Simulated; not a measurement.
# Timings for Si4H8: PBE, PBE0 and more

Si4H8 has 12 atoms, and is taken here as neutral and with spin multiplicity 3, which need not be its ground state. A run at the PBE0-D4/def2-TZVP level (196 basis functions) finished in 26 s, on 4 threads of an Arm Neoverse V1. Every run below took under a minute.

Neighbour distances: Si–Si 2.38 Å, Si–H 1.51 Å. Single points, run with an electronic-structure code. Settings: def2-TZVP (196 functions); unrestricted; no search from other starts. Each run used 4 threads of an Arm Neoverse V1.

| Method | Energy (hartree) | Wall time | Notes |
| --- | --- | --- | --- |
| PBE-D4 | −1162.05039 | 19 s | started from an earlier run |
| r²SCAN-D4 | −1162.53766 | 26 s | started from an earlier run |
| PBE0-D4 | −1162.16011 | 26 s |  |

No ratio to PBE-D4 is drawn for r²SCAN-D4 or PBE0-D4, because of different settings or a start from an earlier run.

The PBE0-D4 run was launched with `dft run in.yaml --threads 4 --pin off --events-out ev --progress --plain --max-ram 3916MiB`.

Times are wall-clock times, each measured once on a host shared with other jobs, which makes it rough. The program was a development build of December 2026, and later builds may differ in speed. Results belong to these settings; their convergence is not shown here.
